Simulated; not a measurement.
# What PBE and r²SCAN cost for TiGa2S4

The system is a crystal of composition TiGa2S4. A run at the r²SCAN level (7 atoms, 12×12×4 k mesh) took 1.9 min, on 1 thread of an AMD EPYC (Zen 3).

Cell: 7 atoms, space group P-3m1, edges of 3.638, 3.638 and 13.419 Å, angles of 90°, 90° and 120°, 21.98 Å³ per atom. Single points with forces and stress, computed with an electronic-structure code. Settings: no spin polarisation. Each run used 1 thread of an AMD EPYC (Zen 3).
- PBE (plane waves to 420 eV with PAW; 6×6×2 mesh): 14 s; no gap, pressure 0.0 GPa, largest force 0.013 eV/Å
- r²SCAN (plane waves to 500 eV with PAW; 12×12×4 mesh): 1.9 min; no gap, pressure −1.9 GPa, largest force 0.258 eV/Å

No ratio is drawn from the two times, since the runs differ in settings.

The r²SCAN run was launched with `dft run input.yaml --threads 1 --pin off --max-ram 2560MiB --backend cpu --events-out ev --progress --plain --runs-dir out`.

Times are wall-clock times, each measured once on a host shared with other jobs, which makes it rough. The program was a development build of December 2026, and later builds may differ in speed. Results belong to these settings; their convergence is not shown here.
